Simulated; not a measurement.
CH2FOSi at 2 levels of theory: results, times and hardware

CH2FOSi (SMILES [O][SiH]=CF) has 6 atoms, and is taken here as neutral and with spin multiplicity 2. A geometry optimisation at the B3LYP/def2-SVP level (70 basis functions) finished in 14 s, on 1 thread of an Arm Neoverse V2.

Neighbour distances at the start include: Si–O 1.51 Å, Si–C 1.86 Å, C–F 1.33 Å, Si–H 1.45 Å. Geometry optimisations, computed with an electronic-structure code. Settings: unrestricted. Each run used 1 thread of an Arm Neoverse V2.

Method  Basis                    Energy (hartree)  Dipole (D)  Wall time
PBE     STO-3G (26 functions)    −497.05948        1.61        10 s
B3LYP   def2-SVP (70 functions)  −503.55730        2.83        14 s

No cost ratio is given, since the runs differ in settings.

The B3LYP/def2-SVP run was launched with:
    dft run input.yaml --threads 1 --pin off --max-ram 2048MiB --backend cpu --events-out ev --progress --plain --runs-dir out

Each time is the wall time of a single run on a host shared with other jobs, which makes it rough. The times of the program are those of a development build of December 2026. Unless noted, its times include a search for a lower state from other starts. Results belong to these settings; their convergence is not shown here.
